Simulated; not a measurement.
Timings for InGa5Al2N8: PBEsol and r²SCAN

The system is a crystal of composition InGa5Al2N8. A relaxation of cell and atoms at the r²SCAN level (16 atoms, 6×6×6 k mesh) needed 4.8 min, on 2 threads of an Arm Neoverse V1. Every run below took under five minutes.

Starting cell: 16 atoms, space group I-4m2, edges of 6.402 Å, angles of 60°, 11.59 Å³ per atom. Relaxation of cell and atoms, run with an electronic-structure code. Settings: plane waves to 500 eV with PAW; a 6×6×6 k mesh; no spin polarisation. r²SCAN took 4.8 min on 2 threads of an Arm Neoverse V1. Result: relaxed volume 11.62 Å³/atom, gap 2.19 eV.

Starting cell: 16 atoms, space group I-4m2, edges of 6.403 Å, angles of 60°, 11.60 Å³ per atom. Relaxation of cell and atoms, run with an electronic-structure code. Further output: fields on a grid. Settings: plane waves to 420 eV with PAW; an 8×8×8 k mesh; no spin polarisation. PBEsol took 4.3 min on 2 threads of a virtual AMD Turin (Zen 5). Result: relaxed volume 11.62 Å³/atom, gap 1.71 eV.

The r²SCAN run was launched with:
    dft run input.yaml --threads 2 --pin off --max-ram 5120MiB --backend cpu --events-out ev --progress --plain --runs-dir out

Times are wall-clock times, each measured once on a shared host, where other jobs can slow it. The times of the program are those of a development build of December 2026. Gaps are read on the k mesh, which can miss the band edges. Results belong to these settings; their convergence is not shown here.
